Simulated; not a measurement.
# What PBE and HSE06 cost for W24TeSe47

The system is a supercell of composition W24TeSe47 with a charge of +1 per cell. A run at the HSE06 level (72 atoms, 1×1×1 shifted k mesh) took 3.0 min, on one NVIDIA H100 GPU and 5 threads of an AMD EPYC 7R13 (Zen 3), building on an earlier run. Every run below took under five minutes.

Cell: 72 atoms, edges of 11.258, 11.258 and 12.826 Å, angles of 90°, 90° and 120°, 19.55 Å³ per atom. Single points with forces, computed with an electronic-structure code. Settings: spin-polarised; total moment held. Hardware for each run: one NVIDIA H100 GPU and 5 threads of an AMD EPYC 7R13 (Zen 3).

| Method | Basis | k mesh | Gap (eV) | Largest force (eV/Å) | Net moment (μB) | Wall time | Notes |
| --- | --- | --- | --- | --- | --- | --- | --- |
| PBE | PAW (an earlier set), 420 eV | 2×2×2 shifted | none | 0.074 | 1.00 | 72 s | started from an earlier run; also populations, field gradients and analysis of states |
| r²SCAN | PAW (an earlier set), 500 eV | 2×2×2 shifted | none | 0.340 | 1.00 | 47 s |  |
| HSE06 | PAW (an earlier set), 420 eV | 1×1×1 shifted | – | 0.588 | – | 3.0 min | started from an earlier run; also populations, field gradients and analysis of states |

No ratio to PBE is drawn for r²SCAN or HSE06, since the runs differ in settings. At one k point in this cell, the results of HSE06 may be off.

Each time is the wall time of a single run on a shared host, where other jobs can slow it. Other jobs may have used the GPU too. The program was a development build of December 2026, and later builds may differ in speed. With spin, its times can include a search for a lower state. The results hold for the settings shown, and need not be converged.
